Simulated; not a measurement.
C4H10Al: results and run times by method

C4H10Al (SMILES CC[CH2][Al+][CH3]) has 15 atoms, and is taken here with a charge of +1 and with spin multiplicity 1. A run at the CCSD(T)/def2-SVP level (124 basis functions) finished in 11 s, on 2 threads of an Arm Neoverse V2.

Neighbour distances: Al–C 1.92 to 1.93 Å, C–C 1.53 to 1.55 Å, C–H 1.10 to 1.11 Å. Single points, computed with an electronic-structure code. Each one ran with 2 threads of an Arm Neoverse V2.

Method   Basis                       Energy (hartree)  Correlation energy (hartree)  HOMO–LUMO gap (eV)  Wall time  Notes
PBE0     def2-SVPD (184 functions)   −400.12070        –                             6.62                5.4 s      also forces
MP2      def2-TZVPP (306 functions)  −399.79949        −0.76109                      –                   6.3 s      9 frozen orbitals
CCSD(T)  def2-SVP (124 functions)    −399.49397        −0.71058                      –                   11 s       9 frozen orbitals

No ratio to PBE0/def2-SVPD is drawn for MP2/def2-TZVPP or CCSD(T)/def2-SVP, since the runs differ in settings.

Another geometry was used too. Neighbour distances: Al–C 1.96 to 1.98 Å, C–C 1.52 to 1.56 Å, C–H 1.09 to 1.11 Å. Single point, run with an electronic-structure code. Settings: def2-SVP (124 functions); no search from other starts. r²SCAN-D4 took 1.8 s on 2 threads of an Arm Neoverse V2. Result: energy −400.28735 hartree.

The CCSD(T)/def2-SVP run was launched with:
    dft run input.yaml --threads 2 --pin off --max-ram 4350MiB --events-out events.jsonl --progress --plain --runs-dir runs

Times are wall-clock times, each measured once on a host shared with other jobs, which makes it rough. The program was a development build of December 2026, and later builds may differ in speed. Unless noted, its times include a search for a lower state from other starts. The results hold for the settings shown, and need not be converged.
